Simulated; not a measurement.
# How long does PBE0 take for Cd3S4?

Cd3S4 has 7 atoms, and is taken here as neutral and with spin multiplicity 3, which need not be its ground state. A run at the PBE0-D4/def2-TZVP level (268 basis functions) finished in 23 s, on 4 threads of an Arm Neoverse V2. Every run below took under a minute.

Neighbour distances: Cd–Cd 3.20 Å, Cd–S 2.38 to 2.40 Å, S–S 2.15 Å. Single points, computed with an electronic-structure code. Settings: def2-TZVP (268 functions); unrestricted; no search from other starts; core potential. Each one ran with 4 threads of an Arm Neoverse V2.

| Method | Energy (hartree) | Wall time | Notes |
| --- | --- | --- | --- |
| PBE-D4 | −2095.57433 | 11 s | started from an earlier run |
| r²SCAN-D4 | −2096.29239 | 31 s | started from an earlier run |
| PBE0-D4 | −2095.65318 | 23 s |  |

No ratio to PBE-D4 is drawn for r²SCAN-D4 or PBE0-D4, because of different settings or a start from an earlier run.

The PBE0-D4 run was launched with `dft run in.yaml --threads 4 --pin off --events-out ev --progress --plain --max-ram 4787MiB`.

Each time is the wall time of a single run on a host shared with other jobs, which makes it rough. The program was a development build of December 2026, and later builds may differ in speed. Results belong to these settings; their convergence is not shown here.
